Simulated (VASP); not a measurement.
# The cost of calculations on TiRh

The system is a crystal of composition TiRh. A relaxation of cell and atoms at the r²SCAN level (2 atoms, 7×7×7 k mesh) took 4.5 min in VASP, with 1 MPI rank on an Intel Xeon 6975P-C (Granite Rapids). Every run below took under ten minutes.

Starting cell: 2 atoms, space group F-43m, edges of 3.950 Å, angles of 60°, 21.79 Å³ per atom. Relaxation of cell and atoms, computed with VASP 6.6.1. Further output: populations. Settings: plane waves to 500 eV with PAW (Rh_pv, Ti_sv); an 18×18×18 k mesh; spin-polarised. PBE took 8.3 min with 1 MPI rank on an Intel Xeon (Emerald Rapids). Result: relaxed volume 21.88 Å³/atom, no gap.

Starting cell: 2 atoms, space group F-43m, edges of 3.726 Å, angles of 60°, 18.30 Å³ per atom. Relaxation of cell and atoms, computed with VASP 6.6.1. Settings: plane waves to 550 eV with PAW (Rh_pv, Ti_sv); a 7×7×7 k mesh; no spin polarisation. r²SCAN took 4.5 min with 1 MPI rank on an Intel Xeon 6975P-C (Granite Rapids). Result: relaxed volume 21.47 Å³/atom, no gap.

The time of r²SCAN includes a first relaxation with PBE, which took 88 s.

Each step of the r²SCAN run was launched with `mpirun -np 1 vasp_std > vasp.out`.

Times are wall-clock times, each measured once on a host shared with other jobs, which makes it rough. Results belong to these settings; their convergence is not shown here.
